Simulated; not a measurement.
# How long does CCSD(T) take for CH2CuFO?

CH2CuFO has 6 atoms, and is taken here as neutral and with spin multiplicity 1. A run at the CCSD(T)/def2-TZVP level (150 basis functions) needed 5.0 min, on 1 thread of an AMD EPYC (Zen 3). Every run below took under ten minutes.

Neighbour distances include: Cu–O 1.85 Å, Cu–C 2.56 Å, C–F 1.45 Å, C–O 1.32 Å. Single points, run with an electronic-structure code. Hardware for each run: 1 thread of an AMD EPYC (Zen 3).

| Method | Basis | Energy (hartree) | Correlation energy (hartree) | HOMO–LUMO gap (eV) | Dipole (D) | Wall time | Notes |
| --- | --- | --- | --- | --- | --- | --- | --- |
| PBE0 | def2-TZVPD (183 functions) | −1854.50974 | – | 3.83 | 3.48 | 21 s | also forces |
| CCSD(T) | def2-TZVP (150 functions) | −1853.62340 | −1.27663 | – | – | 5.0 min | 8 frozen orbitals |

No cost ratio is given, since the runs differ in settings.

The CCSD(T)/def2-TZVP run was launched with `dft run input.yaml --threads 1 --pin off --max-ram 2610MiB --events-out events.jsonl --progress --plain --runs-dir runs`.

Times are wall-clock times, each measured once on a shared host, where other jobs can slow it. The times of the program are those of a development build of December 2026. Unless noted, its times include a search for a lower state from other starts. Results belong to these settings; their convergence is not shown here.
